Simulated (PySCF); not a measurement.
C3H5Cl3OSi: results and run times by method

C3H5Cl3OSi (SMILES C[SiH](C=O)C(Cl)(Cl)Cl) has 13 atoms, and is taken here as neutral and with spin multiplicity 1. An NMR calculation at the PBE0/pcSseg-1 level (189 basis functions) needed 32 s in PySCF, on 1 thread of an Arm Neoverse V2. Every run below took under a minute.

Neighbour distances include: C–Cl 1.77 to 1.78 Å, Si–C 1.89 to 1.95 Å, C–O 1.20 Å, Si–H 1.46 Å. NMR calculation with field gradients, run with PySCF 2.14.0 (with in-house routines). Settings: pcSseg-1 (189 functions); density fitting. PBE0 took 32 s on 1 thread of an Arm Neoverse V2. Result: mean C shielding 70.0 ppm, mean H shielding 28.05 ppm, HOMO–LUMO gap 5.47 eV.

Neighbour distances include: C–Cl 1.77 to 1.78 Å, Si–C 1.89 to 1.95 Å, C–O 1.20 Å, Si–H 1.46 Å. NMR calculation, run with PySCF 2.14.0 (with in-house routines). Settings: pcSseg-1 (189 functions); density fitting; continuum solvent, dimethylsulfoxide. KT2 took 15 s on 1 thread of an Intel Xeon 6975P-C (Granite Rapids). Result: mean C shielding 71.3 ppm, mean H shielding 27.83 ppm, HOMO–LUMO gap 3.11 eV.

Times are wall-clock times, each measured once on a host shared with other jobs, which makes it rough. Results belong to these settings; their convergence is not shown here.
